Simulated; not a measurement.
# The cost of calculations on BSi6

BSi6 has 7 atoms, and is taken here with a charge of +1 and with spin multiplicity 1. A run at the PBE0-D4/def2-TZVP level (253 basis functions) took 7.0 s, on 4 threads of an Arm Neoverse V1. Every run below took under ten seconds.

Neighbour distances: Si–Si 2.34 to 2.45 Å, B–Si 1.91 to 2.23 Å. Single points, run with an electronic-structure code. Settings: def2-TZVP (253 functions); no search from other starts. Each run used 4 threads of an Arm Neoverse V1.

| Method | Energy (hartree) | HOMO–LUMO gap (eV) | Wall time | Notes |
| --- | --- | --- | --- | --- |
| PBE-D4 | −1760.63950 | 0.54 | 4.0 s | started from an earlier run |
| BHLYP-D4 | −1761.46920 | 3.21 | 9.5 s | started from an earlier run |
| PBE0-D4 | −1760.76466 | 1.85 | 7.0 s |  |

No ratio to PBE-D4 is drawn for BHLYP-D4 or PBE0-D4, because of different settings or a start from an earlier run.

The PBE0-D4 run was launched with `dft run in.yaml --threads 4 --pin off --events-out ev --progress --plain --max-ram 4787MiB`.

Times are wall-clock times, each measured once on a shared host, where other jobs can slow it. The times of the program are those of a development build of December 2026. Results belong to these settings; their convergence is not shown here.
